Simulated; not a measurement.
# The cost of calculations on ZrSiH3OCl3

ZrSiH3OCl3 has 9 atoms, and is taken here as neutral and with spin multiplicity 1. A run at the CCSD(T)/def2-QZVPP level (487 basis functions) finished in 94 s, on one NVIDIA H100 GPU and 2 threads of an AMD EPYC 7R13 (Zen 3). Every run below took under ten minutes.

Neighbour distances: Zr–Cl 2.34 Å, Zr–O 1.89 Å, Si–O 1.68 Å, Si–H 1.49 Å. Single points, computed with an electronic-structure code. Settings: core potential.

| Method | Basis | Energy (hartree) | Dipole (D) | Wall time | Hardware | Notes |
| --- | --- | --- | --- | --- | --- | --- |
| LDA | def2-TZVPP | −1788.34107 | 2.41 | 1.8 s | 8 threads, Arm Neoverse V1 | also forces |
| PBE-D4 | def2-TZVPP | −1793.84855 | 2.34 | 2.6 s | 8 threads, Arm Neoverse V1 | also forces |
| B97M-V | def2-TZVPP | −1794.18832 | 2.18 | 10 s | 8 threads, Arm Neoverse V1 | also forces |
| r²SCAN-D4 | def2-TZVPP | −1794.50362 | 2.36 | 5.7 s | 8 threads, Arm Neoverse V1 | also forces |
| B3LYP-D4 | def2-TZVPP | −1794.72748 | 2.35 | 5.5 s | 8 threads, Arm Neoverse V1 | also forces |
| PBE0-D4 | def2-TZVPP | −1793.96030 | 2.38 | 5.5 s | 8 threads, Arm Neoverse V1 | also forces |
| ωB97M-V | def2-TZVPP | −1794.42747 | 2.33 | 13 s | 8 threads, Arm Neoverse V1 | also forces |
| B2PLYP | def2-TZVPP | −1793.98804 | – | 6.2 s | 8 threads, Arm Neoverse V1 |  |
| MP2 | def2-TZVPP | −1792.30871 | – | 3.6 s | 8 threads, Arm Neoverse V1 |  |
| CCSD(T) | def2-TZVPP | −1792.42265 | – | 6.4 min | 8 threads, Arm Neoverse V1 |  |
| CCSD(T) | def2-QZVPP (487 functions) | −1792.62121 | – | 94 s | 1 × NVIDIA H100 + 2 threads, AMD EPYC 7R13 (Zen 3) |  |

With matching settings and hardware, r²SCAN-D4/def2-TZVPP took about 2.2 times as long as PBE-D4/def2-TZVPP, and ωB97M-V/def2-TZVPP about 5.0 times. No ratio to PBE-D4/def2-TZVPP is drawn for some of the others, since the runs differ in hardware or settings.

Another geometry was used too. Neighbour distances: Zr–Cl 2.35 Å, Zr–O 1.90 Å, Si–O 1.68 Å, Si–H 1.49 Å. Single points, computed with an electronic-structure code. Settings: def2-TZVP (237 functions); no search from other starts; core potential; started from an earlier run. Hardware for each run: 4 threads of an Arm Neoverse V2.

| Method | Energy (hartree) | Correlation energy (hartree) | HOMO–LUMO gap (eV) | Wall time | Notes |
| --- | --- | --- | --- | --- | --- |
| PBE-D4 | −1793.84453 | – | 5.08 | 2.9 s |  |
| RPA@PBE | −1792.87335 | −1.93950 | – | 7.0 s | 21 frozen orbitals |

No ratio is drawn from the two times, because of a start from an earlier run.

The RPA@PBE/def2-TZVP run was launched with `dft run in.yaml --threads 4 --pin off --events-out ev --progress --plain --max-ram 4787MiB`.

Times are wall-clock times, each measured once on a shared host, where other jobs can slow it. Other jobs may have used the GPU too. The program was a development build of December 2026, and later builds may differ in speed. Unless noted, its times include a search for a lower state from other starts. Results belong to these settings; their convergence is not shown here.
